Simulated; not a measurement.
# NaY2Cl6: results and run times by method

The system is a crystal of composition NaY2Cl6. A run at the r²SCAN level (9 atoms, 6×6×8 k mesh) finished in 3.2 min, on 1 thread of an Intel Xeon 6975P-C (Granite Rapids). Every run below took under five minutes.

Cell: 9 atoms, space group P4/mmm, edges of 7.513, 7.513 and 5.291 Å, angles of 90°, 33.18 Å³ per atom. Single points with forces, stress, bands on a path, DOS, Bader charges, populations and fields on a grid, run with an electronic-structure code. Settings: a 6×6×8 k mesh; no spin polarisation. Each run used 1 thread of an Intel Xeon 6975P-C (Granite Rapids).
- PBE (plane waves to 420 eV with PAW): 2.4 min; no gap, pressure 0.0 GPa, largest force 0.001 eV/Å
- r²SCAN (plane waves to 500 eV with PAW): 3.2 min; no gap, pressure −0.4 GPa, largest force 0.011 eV/Å

No ratio is drawn from the two times, since the runs differ in settings.

The r²SCAN run was launched with `dft run input.yaml --threads 1 --pin off --max-ram 2560MiB --backend cpu --events-out ev --progress --plain --runs-dir out`.

Each time is the wall time of a single run on a shared host, where other jobs can slow it. The times of the program are those of a development build of December 2026. The results hold for the settings shown, and need not be converged.
